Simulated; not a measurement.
How long does r²SCAN take for C4H6Li?

C4H6Li has 11 atoms, and is taken here with a charge of +1 and with spin multiplicity 1. A run at the r²SCAN-D4/def2-SVP level (95 basis functions) needed 1.4 s, on 2 threads of an Arm Neoverse V2. Every run below took under ten seconds.

Neighbour distances: C–C 1.30 to 1.54 Å, Li–C 2.22 to 2.31 Å, C–H 1.07 to 1.09 Å. Single points, run with an electronic-structure code. Each one ran with 2 threads of an Arm Neoverse V2.

Method     Basis                    Energy (hartree)  Wall time  Notes
r²SCAN-D4  def2-SVP (95 functions)  −163.04534        1.4 s      no search from other starts
HF         STO-3G (31 functions)    −160.17923        0.10 s

No cost ratio is given, since the runs differ in settings.

The r²SCAN-D4/def2-SVP run was launched with:
    dft run input.yaml --threads 2 --pin off --max-ram 4350MiB --events-out events.jsonl --progress --plain --runs-dir runs

Each time is the wall time of a single run on a host shared with other jobs, which makes it rough. The times of the program are those of a development build of December 2026. Unless noted, its times include a search for a lower state from other starts. The results hold for the settings shown, and need not be converged.
